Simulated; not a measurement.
# CH5AlBrF at 12 levels of theory: results, times and hardware

CH5AlBrF has 9 atoms, and is taken here as neutral and with spin multiplicity 1. A run at the CCSD(T)/def2-TZVPP level (222 basis functions) took 2.1 min, on 4 threads of an Arm Neoverse V2. Every run below took under five minutes.

Neighbour distances include: Al–Br 2.75 Å, Al–F 1.65 Å, Al–C 1.93 Å, Br–H 1.50 Å. The geometry comes from a search for a transition state. Single points, run with an electronic-structure code. Each one ran with 4 threads of an Arm Neoverse V2.

| Method | Basis | Energy (hartree) | Correlation energy (hartree) | HOMO–LUMO gap (eV) | Wall time | Notes |
| --- | --- | --- | --- | --- | --- | --- |
| BLYP-D4 | def2-TZVPP (222 functions) | −2957.69653 | – | – | 1.9 s |  |
| PBE-D4 | def2-TZVPP (222 functions) | −2957.01567 | – | – | 1.9 s |  |
| B97M-V | def2-TZVPP (222 functions) | −2957.13754 | – | – | 8.0 s |  |
| r²SCAN-D4 | def2-TZVPP (222 functions) | −2957.58633 | – | – | 3.9 s |  |
| HF | STO-3G (42 functions) | −2922.04391 | – | – | 0.15 s |  |
| B3LYP-D4 | def2-TZVPP (222 functions) | −2957.75984 | – | – | 2.5 s |  |
| PBE0-D4 | def2-TZVPP (222 functions) | −2957.13488 | – | 7.53 | 2.9 s |  |
| ωB97M-V | def2-TZVPP (222 functions) | −2957.47183 | – | – | 8.5 s |  |
| B2PLYP | def2-TZVPP (222 functions) | −2957.09725 | – | – | 4.8 s | 16 frozen orbitals |
| MP2 | def2-QZVPP (423 functions) | −2955.93322 | −1.18007 | – | 18 s | 16 frozen orbitals |
| RPA@PBE | def2-TZVPP (222 functions) | −2955.93512 | −1.29999 | – | 4.4 s | 16 frozen orbitals |
| CCSD(T) | def2-TZVPP (222 functions) | −2955.56573 | −0.87652 | – | 2.1 min | 16 frozen orbitals |

At the same numerical settings on the same kind of machine, B2PLYP/def2-TZVPP took about 2.6 times as long as PBE-D4/def2-TZVPP, RPA@PBE/def2-TZVPP about 2.3 times and CCSD(T)/def2-TZVPP about 68 times. No ratio to PBE-D4/def2-TZVPP is drawn for MP2/def2-QZVPP, since the runs differ in settings.

The CCSD(T)/def2-TZVPP run was launched with `dft run in.yaml --threads 4 --pin off --events-out ev --progress --plain --max-ram 9574MiB`.

Each time is the wall time of a single run on a shared host, where other jobs can slow it. The times of the program are those of a development build of December 2026. Unless noted, its times include a search for a lower state from other starts. Results belong to these settings; their convergence is not shown here.
